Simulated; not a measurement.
# CH6AlGa at 2 levels of theory: results, times and hardware

CH6AlGa has 9 atoms, and is taken here with a charge of +1 and with spin multiplicity 2. A run at the PBE0/def2-TZVPD level (188 basis functions) needed 11 s, on 2 threads of an Arm Neoverse V1.

Neighbour distances: Ga–Al 2.53 Å, Al–C 1.96 Å, Al–H 1.70 Å, C–H 1.11 Å. Single point, computed with an electronic-structure code. Settings: def2-TZVPD (188 functions); unrestricted. PBE0 took 11 s on 2 threads of an Arm Neoverse V1. Result: energy −2208.27508 hartree.

Another geometry was used too. Neighbour distances: Ga–Al 2.81 Å, Al–C 2.18 Å, Al–H 1.89 Å, C–H 1.22 Å. The geometry need not be a minimum. Single point, computed with an electronic-structure code. Settings: 6-31G* (76 functions); restricted open-shell. ωB97X took 8.5 s on 2 threads of an Arm Neoverse V1. Result: energy −2208.32329 hartree.

The PBE0/def2-TZVPD run was launched with `dft run input.yaml --threads 2 --pin off --max-ram 4350MiB --events-out events.jsonl --progress --plain --runs-dir runs`.

Times are wall-clock times, each measured once on a host shared with other jobs, which makes it rough. The times of the program are those of a development build of December 2026. Unless noted, its times include a search for a lower state from other starts. The results hold for the settings shown, and need not be converged.
